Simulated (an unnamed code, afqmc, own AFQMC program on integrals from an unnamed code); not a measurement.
What PBE and CCSD(T) cost for C2H8ClN2Y

C2H8ClN2Y has 14 atoms, and is taken here as neutral and with spin multiplicity 3, which need not be its ground state. A run at the CCSD(T)/def2-TZVPP level (334 basis functions) needed 57 s in the unnamed code, on one NVIDIA H100 GPU and 1 thread of an AMD EPYC 7R13 (Zen 3).

Neighbour distances include: Y–Cl 2.50 Å, Y–N 2.13 Å, Y–C 3.15 to 3.18 Å, C–N 1.44 Å. The geometry need not be a minimum. Single points, run with the unnamed code. Settings: unrestricted; core potential. Each run used one NVIDIA H100 GPU and 1 thread of an AMD EPYC 7R13 (Zen 3).

Method   Basis                       Energy (hartree)  Correlation energy (hartree)  Wall time  Notes
PBE      def2-TZVP (249 functions)   −688.75558        –                             12 s
r²SCAN   def2-TZVP (249 functions)   −689.06049        –                             12 s
B3LYP    def2-TZVP (249 functions)   −689.21694        –                             6.5 s
PBE0     def2-TZVP (249 functions)   −688.78690        –                             8.5 s
ωB97M-V  def2-TZVP (249 functions)   −688.97408        –                             14 s
B2PLYP   def2-TZVP (249 functions)   −688.72716        –                             9.0 s      13 frozen orbitals
MP2      def2-QZVPP (619 functions)  −687.92813        −1.07261                      18 s       13 frozen orbitals
CCSD(T)  def2-TZVPP (334 functions)  −687.93654        −1.10574                      57 s       13 frozen orbitals

No ratio to PBE/def2-TZVP is drawn for the higher levels, because of different settings or searches for a lower state.

The geometry is the same as above. Single point, run with afqmc (an in-house AFQMC program). Settings: def2-SVP (145 functions); unrestricted; 36 correlated electrons; integrals made beforehand. AFQMC/CISD (phaseless, with the CISD trial state; statistical error 0.75 millihartree) result: energy −687.33188 hartree.

The CCSD(T)/def2-TZVPP run was launched with:
    dft run in.yaml --threads 1 --pin off --events-out ev --progress --plain --max-ram 16896MiB --backend cuda --devices 0, --max-vram 18GiB

Each time is the wall time of a single run on a host shared with other jobs, which makes it rough. Other jobs may have used the GPU too. The times of the unnamed code are those of a development build of December 2026. Unless noted, its times include a search for a lower state from other starts. Results belong to these settings; their convergence is not shown here.
